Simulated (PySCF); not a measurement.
# C6H9FO2: results and run times by method

C6H9FO2 (SMILES COC1C=COCC1F) has 18 atoms, and is taken here as neutral and with spin multiplicity 1. An NMR calculation at the PBE0/pcSseg-1 level (198 basis functions) needed 75 s in PySCF, on 1 thread of an Intel Xeon at 2.5 GHz. Every run below took under five minutes.

Neighbour distances: C–F 1.38 Å, C–O 1.35 to 1.41 Å, C–C 1.34 to 1.52 Å, C–H 1.09 to 1.11 Å. NMR calculations, computed with PySCF 2.14.0 (with in-house routines). Settings: pcSseg-1 (198 functions); density fitting. Hardware for each run: 1 thread of an Intel Xeon at 2.5 GHz.

| Method | Mean C shielding (ppm) | Mean H shielding (ppm) | HOMO–LUMO gap (eV) | Wall time | Notes |
| --- | --- | --- | --- | --- | --- |
| PBE0 | 92.5 | 27.00 | 7.17 | 75 s | continuum solvent, dichloromethane |
| ωB97X-D | 92.2 | 27.27 | 10.84 | 1.8 min |  |

No ratio is drawn from the two times, since the runs differ in settings.

Each time is the wall time of a single run on a host shared with other jobs, which makes it rough. The results hold for the settings shown, and need not be converged.
